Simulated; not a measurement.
# C3H10SSi: results and run times by method

C3H10SSi (SMILES C[SiH2]C(C)S) has 15 atoms, and is taken here as neutral and with spin multiplicity 1. A run at the CCSD(T)/def2-TZVPP level (317 basis functions) took 5.0 s, on one NVIDIA H100 GPU and 2 threads of an AMD EPYC 7R13 (Zen 3). Every run below took under ten seconds.

Neighbour distances include: C–S 1.83 Å, Si–C 1.87 to 1.89 Å, C–C 1.52 Å, S–H 1.34 Å. Single points, computed with an electronic-structure code. Hardware for each run: one NVIDIA H100 GPU and 2 threads of an AMD EPYC 7R13 (Zen 3).

| Method | Basis | Energy (hartree) | Correlation energy (hartree) | HOMO–LUMO gap (eV) | Dipole (D) | Wall time | Notes |
| --- | --- | --- | --- | --- | --- | --- | --- |
| PBE-D4 | def2-TZVPP (317 functions) | −807.61052 | – | 4.80 | 0.94 | 2.7 s | also forces |
| r²SCAN-D4 | def2-TZVPP (317 functions) | −807.97128 | – | 5.35 | 1.03 | 3.2 s | also forces |
| PBE0-D4 | def2-TZVPP (317 functions) | −807.69819 | – | 6.93 | – | 2.9 s |  |
| ωB97M-V | def2-TZVPP (317 functions) | −807.97616 | – | 10.90 | 0.97 | 6.5 s | also forces |
| ωB97X-V | def2-TZVPP (317 functions) | −807.96310 | – | 11.34 | – | 5.5 s |  |
| B2PLYP | def2-TZVPP (317 functions) | −807.72979 | – | – | – | 3.6 s | 13 frozen orbitals |
| MP2 | def2-QZVPP (611 functions) | −806.89200 | −0.90004 | – | – | 6.0 s | 13 frozen orbitals |
| CCSD(T) | def2-TZVPP (317 functions) | −806.91418 | −0.94826 | – | – | 5.0 s | 13 frozen orbitals |

No ratio to PBE-D4/def2-TZVPP is drawn for the higher levels, because of different settings or a GPU on a shared host. A busy host probably lengthened the run of CCSD(T)/def2-TZVPP.

The CCSD(T)/def2-TZVPP run was launched with `dft run in.yaml --threads 2 --pin off --events-out ev --progress --plain --max-ram 22528MiB --backend cuda --devices 0, --max-vram 18GiB`.

Each time is the wall time of a single run on a host shared with other jobs, which makes it rough. Other jobs may have used the GPU too. The times of the program are those of a development build of December 2026. Unless noted, its times include a search for a lower state from other starts. The results hold for the settings shown, and need not be converged.
